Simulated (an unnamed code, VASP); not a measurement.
# What PBE and HSE06 cost for GaN

The system is a slab of composition GaN. A run at the HSE06 level (2 atoms, 6×6×1 k mesh) took 12 s in the unnamed code, on one NVIDIA H100 GPU and 2 threads of an AMD EPYC 7R13 (Zen 3).

Cell: 2 atoms, edges of 3.181, 3.181 and 24.600 Å, angles of 90°, 90° and 120°. Single points with forces and stress, computed with the unnamed code. Settings: no spin polarisation.

| Method | Basis | k mesh | Gap (eV) | Wall time | Hardware | Notes |
| --- | --- | --- | --- | --- | --- | --- |
| PBE | PAW, 420 eV | 12×12×1 | 2.33 | 4.2 s | 2 threads, AMD EPYC 7R13 (Zen 3) | also bands on a path |
| r²SCAN | PAW, 500 eV | 6×6×1 | 2.75 | 3.2 s | 4 threads, Arm Neoverse V1 | also fields on a grid |
| HF | PAW, 420 eV | 6×6×1 | 9.06 | 13 s | 1 × NVIDIA H100 + 2 threads, AMD EPYC 7R13 (Zen 3) | also bands on a path |
| HSE06 | PAW, 420 eV | 6×6×1 | 3.57 | 12 s | 1 × NVIDIA H100 + 2 threads, AMD EPYC 7R13 (Zen 3) | also bands on a path |
| PBE0 | PAW, 420 eV | 6×6×1 | 4.29 | 11 s | 1 × NVIDIA H100 + 2 threads, AMD EPYC 7R13 (Zen 3) | also bands on a path and fields on a grid |

No ratio to PBE is drawn for r²SCAN, HSE06 or PBE0, since the runs differ in hardware and settings.

The cell is the same as above. Single points with forces and stress, computed with VASP 6.6.1. Settings: a 6×6×1 k mesh; no spin polarisation.

| Method | Basis | Gap (eV) | Hardware | Notes |
| --- | --- | --- | --- | --- |
| PBE | PAW (Ga_d, N), 520 eV | 2.33 | 1 MPI rank, Intel Xeon (Emerald Rapids) | also fields on a grid |
| r²SCAN | PAW (Ga_d, N), 580 eV | 2.75 | 1 MPI rank, Intel Xeon |  |
| HF | PAW (Ga_d, N), 520 eV | 8.98 | 1 MPI rank, Intel Xeon |  |
| HSE06 | PAW (Ga_d, N), 520 eV | 3.57 | 1 MPI rank, Intel Xeon |  |

From PBE to HSE06 the gap goes from 2.33 to 3.57 eV.

The starting cell is the same as above. Relaxation of the atoms and part of the cell, computed with the unnamed code. Settings: plane waves to 420 eV with PAW; a 6×6×1 k mesh; no spin polarisation. HSE06 took 30 s on one NVIDIA H100 GPU and 2 threads of an AMD EPYC 7R13 (Zen 3). Result: gap 3.56 eV.

Another structure of this composition, at the start: 2 atoms, edges of 3.212, 3.212 and 24.600 Å, angles of 90°, 90° and 120°. Relaxations of the atoms and part of the cell, run with the unnamed code. Settings: a 12×12×1 k mesh; no spin polarisation. Each run used one NVIDIA H100 GPU and 2 threads of an AMD EPYC 7R13 (Zen 3).

| Method | Basis | Gap (eV) | Wall time | Notes |
| --- | --- | --- | --- | --- |
| PBEsol | PAW, 420 eV | 2.33 | 3.7 s |  |
| r²SCAN | PAW, 500 eV | 2.75 | 4.9 s | also fields on a grid |

No ratio is drawn from the two times, since the runs differ in settings.

Each step of the HSE06 (VASP) run was launched with `mpirun -np 1 vasp_std > vasp.out`.

Each time is the wall time of a single run on a shared host, where other jobs can slow it. Other jobs may have used the GPU too. The times of the unnamed code are those of a development build of December 2026. Gaps lie between the cell's highest filled and lowest empty level on the k mesh. The results hold for the settings shown, and need not be converged.
